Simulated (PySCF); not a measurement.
# Timings for C3H9NO2Si: CAM-B3LYP and PBE0

C3H9NO2Si (SMILES C=N[SiH](OC)OC) has 16 atoms, and is taken here as neutral and with spin multiplicity 1. An NMR calculation at the PBE0/pcSseg-1 level (171 basis functions) needed 23 s in PySCF, on 1 thread of an Arm Neoverse V1. Every run below took under a minute.

Neighbour distances include: Si–O 1.65 Å, Si–N 1.74 Å, C–O 1.40 Å, C–N 1.26 Å. NMR calculations, computed with PySCF 2.14.0 (with in-house routines). Settings: pcSseg-1 (171 functions); density fitting. Each one ran with 1 thread of an Arm Neoverse V1.

| Method | Mean C shielding (ppm) | Mean H shielding (ppm) | HOMO–LUMO gap (eV) | Wall time | Notes |
| --- | --- | --- | --- | --- | --- |
| CAM-B3LYP | 87.9 | 26.47 | 8.95 | 27 s |  |
| PBE0 | 90.5 | 26.38 | 6.29 | 23 s | also field gradients |

No cost ratio is given, since the runs differ in settings.

Each time is the wall time of a single run on a shared host, where other jobs can slow it. Results belong to these settings; their convergence is not shown here.
